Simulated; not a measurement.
# ZnSiNH3SO: results and run times by method

ZnSiNH3SO has 8 atoms, and is taken here as neutral and with spin multiplicity 1. A run at the CCSD(T)/def2-TZVPP level (252 basis functions) needed 3.4 min, on 4 threads of an Arm Neoverse V2. Every run below took under five minutes.

Neighbour distances include: Zn–S 2.20 Å, Zn–Si 2.58 Å, Zn–N 1.86 Å, Si–S 2.19 Å. Single points, run with an electronic-structure code. Each one ran with 4 threads of an Arm Neoverse V2.

| Method | Basis | Energy (hartree) | Correlation energy (hartree) | HOMO–LUMO gap (eV) | Dipole (D) | Wall time | Notes |
| --- | --- | --- | --- | --- | --- | --- | --- |
| LDA | def2-TZVPP (252 functions) | −2592.66268 | – | 1.66 | – | 1.6 s |  |
| BLYP-D4 | def2-TZVPP (252 functions) | −2599.12371 | – | 1.58 | – | 2.8 s |  |
| B97M-V | def2-TZVPP (252 functions) | −2598.49166 | – | 1.93 | – | 12 s |  |
| r²SCAN-D4 | def2-TZVPP (252 functions) | −2598.92826 | – | 2.10 | 4.63 | 7.0 s | also forces |
| HF | ANO-RCC-VTZP (229 functions) | −2613.76354 | – | – | – | 4.4 s |  |
| HSE06-D4 | def2-TZVPP (252 functions) | −2598.38965 | – | 2.85 | – | 5.5 s |  |
| PBE0-D4 | def2-TZVPP (252 functions) | −2598.41107 | – | 3.61 | – | 4.9 s |  |
| ωB97X-V | def2-TZVPP (252 functions) | −2598.73397 | – | 7.76 | – | 11 s |  |
| PBE-QIDH | def2-TZVPP (252 functions) | −2597.97323 | – | – | – | 7.5 s | 21 frozen orbitals |
| MP2 | def2-QZVPP (444 functions) | −2596.92388 | −1.33652 | – | – | 26 s | 21 frozen orbitals |
| RPA@PBE | def2-TZVPP (252 functions) | −2597.22473 | −1.80231 | – | – | 6.5 s | 21 frozen orbitals |
| CCSD(T) | def2-TZVPP (252 functions) | −2596.78338 | −1.26544 | – | – | 3.4 min | 21 frozen orbitals |

On like hardware and at like settings, PBE-QIDH/def2-TZVPP took about 4.7 times as long as LDA/def2-TZVPP, RPA@PBE/def2-TZVPP about 4.1 times and CCSD(T)/def2-TZVPP about 130 times. No ratio to LDA/def2-TZVPP is drawn for r²SCAN-D4/def2-TZVPP or MP2/def2-QZVPP, since the runs differ in settings.

The CCSD(T)/def2-TZVPP run was launched with `dft run in.yaml --threads 4 --pin off --events-out ev --progress --plain --max-ram 10444MiB`.

Times are wall-clock times, each measured once on a host shared with other jobs, which makes it rough. The times of the program are those of a development build of December 2026. Unless noted, its times include a search for a lower state from other starts. The results hold for the settings shown, and need not be converged.
